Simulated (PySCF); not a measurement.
# The cost of calculations on C7H12O

C7H12O (SMILES CC1CCCCC1=O) has 20 atoms, and is taken here as neutral and with spin multiplicity 1. A TDDFT calculation at the PBE0/def2-SVPD level (259 basis functions) needed 2.0 min in PySCF, on 1 thread of an AMD EPYC 7571. Every run below took under five minutes.

Neighbour distances: C–O 1.20 Å, C–C 1.51 to 1.54 Å, C–H 1.09 to 1.10 Å. TDDFT calculations with polarisability, run with PySCF 2.14.0 (with in-house routines). Settings: density fitting. Each one ran with 1 thread of an AMD EPYC 7571.
- PBE0 (def2-SVPD, 259 functions; 6 singlets and 2 triplets): 2.0 min; lowest singlet excitation 4.32 eV, HOMO–LUMO gap 6.51 eV
- ωB97X (ANO-RCC-VDZP, 172 functions; 1 singlet and 2 triplets; Tamm–Dancoff): 71 s; lowest singlet excitation 4.47 eV, HOMO–LUMO gap 10.97 eV

No cost ratio is given, since the runs differ in settings.

Each time is the wall time of a single run on a shared host, where other jobs can slow it. Results belong to these settings; their convergence is not shown here.
